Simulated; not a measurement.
# What PBE and RPA@PBE cost for Zn7S7

Zn7S7 has 14 atoms, and is taken here as neutral and with spin multiplicity 1. A run at the RPA@PBE/def2-SVP level (343 basis functions) finished in 8.0 s, on one NVIDIA H100 GPU and 2 threads of an AMD EPYC 7R13 (Zen 3), building on an earlier run. Every run below took under ten seconds.

Neighbour distances: Zn–Zn 2.61 to 3.04 Å, Zn–S 2.17 to 2.56 Å. Single points, run with an electronic-structure code. Settings: no search from other starts. Hardware for each run: one NVIDIA H100 GPU and 2 threads of an AMD EPYC 7R13 (Zen 3).

| Method | Basis | Energy (hartree) | Correlation energy (hartree) | HOMO–LUMO gap (eV) | Dipole (D) | Wall time | Notes |
| --- | --- | --- | --- | --- | --- | --- | --- |
| PBE-D4 | def2-SVP (343 functions) | −15238.02253 | – | 1.47 | – | 3.3 s | started from an earlier run |
| r²SCAN-D4 | def2-TZVP (595 functions) | −15243.58441 | – | 1.93 | 4.55 | 7.0 s | density fitting; started from an earlier run; also forces |
| HF | 6-31G (280 functions) | −15225.46175 | – | 8.54 | – | 4.5 s |  |
| B3LYP-D4 | 6-31G (280 functions) | −15241.65635 | – | 2.86 | – | 5.5 s |  |
| PBE0-D4 | def2-SVP (343 functions) | −15238.45189 | – | 3.31 | – | 4.5 s | started from an earlier run |
| PBE-QIDH | def2-TZVP (595 functions) | −15238.60796 | – | – | – | 9.0 s | 98 frozen orbitals; density fitting; started from an earlier run |
| MP2 | def2-SVP (343 functions) | −15228.34952 | −2.99307 | – | – | 7.0 s | 98 frozen orbitals; started from an earlier run |
| RPA@PBE | def2-SVP (343 functions) | −15229.18647 | −4.05500 | – | – | 8.0 s | 98 frozen orbitals; started from an earlier run |

No ratio to PBE-D4/def2-SVP is drawn for the higher levels, because of different settings or a start from an earlier run.

The RPA@PBE/def2-SVP run was launched with `dft run in.yaml --threads 2 --pin off --events-out ev --progress --plain --max-ram 32768MiB --backend cuda --devices 0, --max-vram 18GiB`.

Each time is the wall time of a single run on a shared host, where other jobs can slow it. Other jobs may have used the GPU too. The program was a development build of December 2026, and later builds may differ in speed. Results belong to these settings; their convergence is not shown here.
